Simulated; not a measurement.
# How long does RPA@PBE take for C8H7O?

C8H7O has 16 atoms, and is taken here as neutral and with spin multiplicity 2. A run at the RPA@PBE/def2-SVP level (161 basis functions) took 6.9 s, on 8 threads of an Arm Neoverse V2. Every run below took under a minute.

Neighbour distances: C–O 1.24 Å, C–C 1.35 to 1.47 Å, C–H 1.09 to 1.10 Å. Single points, computed with an electronic-structure code. Settings: def2-SVP (161 functions); unrestricted. Each run used 8 threads of an Arm Neoverse V2.

| Method | Energy (hartree) | Correlation energy (hartree) | Wall time | Notes |
| --- | --- | --- | --- | --- |
| PBE | −383.47774 | – | 3.3 s |  |
| SVWN5 | −380.58049 | – | 1.6 s |  |
| r²SCAN | −383.73155 | – | 6.0 s |  |
| HF | −381.57860 | – | 2.7 s |  |
| B3LYP | −383.95515 | – | 3.9 s |  |
| PBE0-D4 | −383.51886 | – | 3.6 s |  |
| ωB97M-V | −383.79233 | – | 11 s |  |
| B2PLYP | −383.53755 | – | 4.8 s | 9 frozen orbitals |
| MP2 | −382.69731 | −1.11872 | 3.3 s | 9 frozen orbitals |
| RPA@PBE | −383.36482 | −1.88888 | 6.9 s | 9 frozen orbitals |

No ratio to PBE is drawn for the higher levels, because of different settings or searches for a lower state. ⟨S²⟩ of the unrestricted determinant reaches 1.60, against 0.75 for a pure spin state.

The RPA@PBE run was launched with `dft run input.yaml --threads 8 --pin off --max-ram 17400MiB --events-out events.jsonl --progress --plain --runs-dir runs`.

Each time is the wall time of a single run on a host shared with other jobs, which makes it rough. The times of the program are those of a development build of December 2026. Unless noted, its times include a search for a lower state from other starts. The results hold for the settings shown, and need not be converged.
